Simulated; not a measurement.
# What r²SCAN and CCSD(T) cost for C5H6N4

C5H6N4 (SMILES CC(C#N)c1ncn[nH]1) has 15 atoms, and is taken here as neutral and with spin multiplicity 1. A run at the CCSD(T)/def2-SVP level (156 basis functions) finished in 53 s, on 4 threads of an Arm Neoverse V2. Every run below took under a minute.

Neighbour distances include: N–N 1.35 Å, C–N 1.17 to 1.37 Å, C–C 1.47 to 1.54 Å, N–H 1.02 Å. Single points, run with an electronic-structure code. Each one ran with 4 threads of an Arm Neoverse V2.

| Method | Basis | Energy (hartree) | Correlation energy (hartree) | Wall time | Notes |
| --- | --- | --- | --- | --- | --- |
| MP2 | def2-TZVPP (363 functions) | −412.34707 | −1.59259 | 12 s | 9 frozen orbitals |
| CCSD(T) | def2-SVP (156 functions) | −411.69050 | −1.40279 | 53 s | 9 frozen orbitals |

No ratio is drawn from the two times, since the runs differ in settings.

Another geometry was used too. Neighbour distances include: N–N 1.34 Å, C–N 1.14 to 1.35 Å, C–C 1.44 to 1.54 Å, N–H 1.01 Å. Single point, computed with an electronic-structure code. Settings: def2-SVP (156 functions); no search from other starts. r²SCAN-D4 took 2.4 s on 4 threads of an Arm Neoverse V2. Result: energy −412.58565 hartree.

The CCSD(T)/def2-SVP run was launched with `dft run input.yaml --threads 4 --pin off --max-ram 7830MiB --events-out events.jsonl --progress --plain --runs-dir runs`.

Times are wall-clock times, each measured once on a shared host, where other jobs can slow it. The program was a development build of December 2026, and later builds may differ in speed. Unless noted, its times include a search for a lower state from other starts. Results belong to these settings; their convergence is not shown here.
